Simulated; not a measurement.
# What r²SCAN and CCSD(T) cost for AlSiH3O

AlSiH3O (SMILES [AlH2][O+]=[SiH]) has 6 atoms, and is taken here with a charge of +1 and with spin multiplicity 2. A run at the CCSD(T)/def2-SVP level (65 basis functions) finished in 9.0 s, on 1 thread of an Intel Xeon at 2.5 GHz (Skylake/Cascade Lake). Every run below took under a minute.

Neighbour distances: Si–O 1.56 Å, Al–O 1.82 Å, Si–H 1.52 Å, Al–H 1.56 Å. Single points, computed with an electronic-structure code. Settings: unrestricted. Each one ran with 1 thread of an Intel Xeon at 2.5 GHz (Skylake/Cascade Lake).
- PBE0 (def2-TZVPD, 153 functions; also forces): 16 s; energy −608.40667 hartree
- MP2 (def2-TZVPP, 157 functions; 11 frozen orbitals): 13 s; energy −607.67656 hartree, correlation energy −0.38494 hartree
- CCSD(T) (def2-SVP, 65 functions; 11 frozen orbitals): 9.0 s; energy −607.34692 hartree, correlation energy −0.34376 hartree

No ratio to PBE0/def2-TZVPD is drawn for MP2/def2-TZVPP or CCSD(T)/def2-SVP, since the runs differ in settings.

Another geometry was used too. Neighbour distances: Si–O 1.57 Å, Al–O 1.74 Å, Si–H 1.47 Å, Al–H 1.52 to 1.53 Å. Single point, run with an electronic-structure code. Settings: def2-SVP (65 functions); unrestricted; no search from other starts. r²SCAN-D4 took 6.4 s on 1 thread of an Intel Xeon at 2.5 GHz (Skylake/Cascade Lake). Result: energy −608.34902 hartree.

The CCSD(T)/def2-SVP run was launched with `dft run input.yaml --threads 1 --pin off --max-ram 2610MiB --events-out events.jsonl --progress --plain --runs-dir runs`.

Each time is the wall time of a single run on a host shared with other jobs, which makes it rough. The times of the program are those of a development build of December 2026. Unless noted, its times include a search for a lower state from other starts. Results belong to these settings; their convergence is not shown here.
